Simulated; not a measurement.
# C3H5Se at 9 levels of theory: results, times and hardware

C3H5Se (SMILES C=CC[Se]) has 9 atoms, and is taken here as neutral and with spin multiplicity 4, which need not be its ground state. A run at the CCSD(T)/cc-pVDZ level (94 basis functions) needed 3.7 min, on 1 thread of an Arm Neoverse V2. Every run below took under five minutes.

Neighbour distances: C–Se 1.95 Å, C–C 1.33 to 1.48 Å, C–H 1.08 to 1.10 Å. Single points, run with an electronic-structure code. Settings: cc-pVDZ (94 functions); unrestricted. Each one ran with 1 thread of an Arm Neoverse V2.

| Method | Energy (hartree) | Correlation energy (hartree) | Wall time | Notes |
| --- | --- | --- | --- | --- |
| PBE | −2518.12317 | – | 19 s |  |
| revPBE | −2518.41809 | – | 19 s |  |
| r²SCAN | −2518.56667 | – | 46 s |  |
| HF | −2516.17056 | – | 20 s |  |
| B3LYP | −2518.67967 | – | 30 s |  |
| BHLYP | −2518.55966 | – | 28 s |  |
| PBE0 | −2518.21754 | – | 35 s |  |
| MP2 | −2516.64293 | −0.47237 | 24 s | 12 frozen orbitals |
| CCSD(T) | −2516.71491 | −0.54435 | 3.7 min | 12 frozen orbitals |

No ratio to PBE is drawn for the higher levels, because of different settings or searches for a lower state. MP2 gives 87 % of the correlation energy of CCSD(T).

The CCSD(T) run was launched with `dft run in.yaml --threads 1 --pin off --max-ram 2610MiB --events-out events.jsonl --progress --plain --runs-dir runs`.

Each time is the wall time of a single run on a host shared with other jobs, which makes it rough. The times of the program are those of a development build of December 2026. Unless noted, its times include a search for a lower state from other starts. Results belong to these settings; their convergence is not shown here.
